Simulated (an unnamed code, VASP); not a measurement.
# How long does r²SCAN take for MgLa2Se4?

The system is a crystal of composition MgLa2Se4. A relaxation of cell and atoms at the r²SCAN+rVV10 level (7 atoms, 6×6×6 k mesh) needed 3.2 min in the unnamed code, on 4 threads of an Arm Neoverse V1.

Starting cell: 7 atoms, space group I-4, edges of 8.132 Å, angles of 136.7°, 136.7° and 62.9°, 35.72 Å³ per atom. Relaxation of cell and atoms, computed with the unnamed code. Settings: plane waves to 500 eV with PAW; a 6×6×6 k mesh; no spin polarisation. r²SCAN+rVV10 took 3.2 min on 4 threads of an Arm Neoverse V1. Result: relaxed volume 36.07 Å³/atom, gap 2.67 eV.

The cell is the same as at the start above. Single point with forces and stress, run with VASP 6.6.1. Settings: plane waves to 600 eV with PAW (La, Mg, Se); a 6×6×6 k mesh; no spin polarisation; PBEsol. Result: gap 2.32 eV, pressure 0.0 GPa, largest force 0.007 eV/Å.

The r²SCAN+rVV10 run was launched with `dft run input.yaml --threads 4 --pin off --max-ram 4608MiB --backend cpu --events-out ev --progress --plain --runs-dir out`.

Each time is the wall time of a single run on a host shared with other jobs, which makes it rough. The times of the unnamed code are those of a development build of December 2026. Gaps are read on the k mesh, which can miss the band edges. The results hold for the settings shown, and need not be converged.
